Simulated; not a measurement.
# What PBE and PBE0 cost for C3H9BrGe

C3H9BrGe has 14 atoms, and is taken here as neutral and with spin multiplicity 3, which need not be its ground state. A run at the PBE0-D4/def2-TZVP level (243 basis functions) finished in 60 s, on 4 threads of an Intel Xeon at 2.7 GHz. Every run below took under five minutes.

Neighbour distances: Ge–Br 2.35 Å, Ge–C 1.95 Å, C–H 1.10 Å. Single points, run with an electronic-structure code. Settings: def2-TZVP (243 functions); unrestricted; no search from other starts. Each run used 4 threads of an Intel Xeon at 2.7 GHz.

| Method | Energy (hartree) | Wall time | Notes |
| --- | --- | --- | --- |
| PBE-D4 | −4769.92675 | 14 s | started from an earlier run |
| r²SCAN-D4 | −4770.69114 | 25 s | started from an earlier run |
| PBE0-D4 | −4770.08431 | 60 s |  |

No ratio to PBE-D4 is drawn for r²SCAN-D4 or PBE0-D4, because of different settings or a start from an earlier run.

The PBE0-D4 run was launched with `dft run in.yaml --threads 4 --pin off --events-out ev --progress --plain --max-ram 4787MiB`.

Each time is the wall time of a single run on a shared host, where other jobs can slow it. The times of the program are those of a development build of December 2026. The results hold for the settings shown, and need not be converged.
